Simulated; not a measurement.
What HF and r²SCAN cost for GaGeSiH4

GaGeSiH4 has 7 atoms, and is taken here as neutral and with spin multiplicity 2. A run at the r²SCAN-D4/def2-SVP level (102 basis functions) finished in 3.6 s, on 2 threads of an Arm Neoverse V2. Every run below took under ten seconds.

Neighbour distances: Ga–Ge 2.66 Å, Ge–Si 2.41 Å, Si–H 1.48 to 1.49 Å. No bond of normal length joins GaGeSiH2, H and H, which come within 1.94 Å. Single points, run with an electronic-structure code. Settings: unrestricted. Hardware for each run: 2 threads of an Arm Neoverse V2.

Method     Basis                     Energy (hartree)  Wall time  Notes
r²SCAN-D4  def2-SVP (102 functions)  −4293.02508       3.6 s      no search from other starts
HF         STO-3G (49 functions)     −4240.45273       9.0 s

No ratio is drawn from the two times, since the runs differ in settings. ⟨S²⟩ of the unrestricted determinant reaches 1.83, against 0.75 for a pure spin state.

The r²SCAN-D4/def2-SVP run was launched with:
    dft run input.yaml --threads 2 --pin off --max-ram 4350MiB --events-out events.jsonl --progress --plain --runs-dir runs

Times are wall-clock times, each measured once on a shared host, where other jobs can slow it. The program was a development build of December 2026, and later builds may differ in speed. Unless noted, its times include a search for a lower state from other starts. The results hold for the settings shown, and need not be converged.
